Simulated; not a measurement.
# CH5O2Sn: results and run times by method

CH5O2Sn has 9 atoms, and is taken here as neutral and with spin multiplicity 2. A run at the MP2/def2-SVP level (93 basis functions) finished in 3.0 s, on 1 thread of an AMD EPYC 7R43 (Zen 3). Every run below took under a minute.

Neighbour distances: Sn–O 2.02 Å, Sn–C 2.20 Å, O–H 0.97 Å, C–H 1.10 Å. Single points, run with an electronic-structure code. Settings: def2-SVP (93 functions); unrestricted; core potential. Each run used 1 thread of an AMD EPYC 7R43 (Zen 3).

| Method | Energy (hartree) | Correlation energy (hartree) | Wall time | Notes |
| --- | --- | --- | --- | --- |
| PBE | −405.49159 | – | 4.5 s |  |
| SVWN5 | −403.91196 | – | 2.1 s |  |
| r²SCAN | −405.68943 | – | 10 s |  |
| HF | −403.69536 | – | 2.7 s |  |
| B3LYP | −405.78124 | – | 6.3 s |  |
| PBE0-D4 | −405.50668 | – | 7.2 s |  |
| ωB97M-V | −405.57825 | – | 27 s |  |
| B2PLYP | −405.25111 | – | 9.6 s | 7 frozen orbitals |
| MP2 | −404.32136 | −0.62600 | 3.0 s | 7 frozen orbitals |

No ratio to PBE is drawn for the higher levels, because of different settings or searches for a lower state.

The MP2 run was launched with `dft run molecule.yaml --threads 1 --pin off --max-ram 3480MiB --events-out events.jsonl --progress --plain --runs-dir runs`.

Times are wall-clock times, each measured once on a host shared with other jobs, which makes it rough. The times of the program are those of a development build of December 2026. Unless noted, its times include a search for a lower state from other starts. The results hold for the settings shown, and need not be converged.
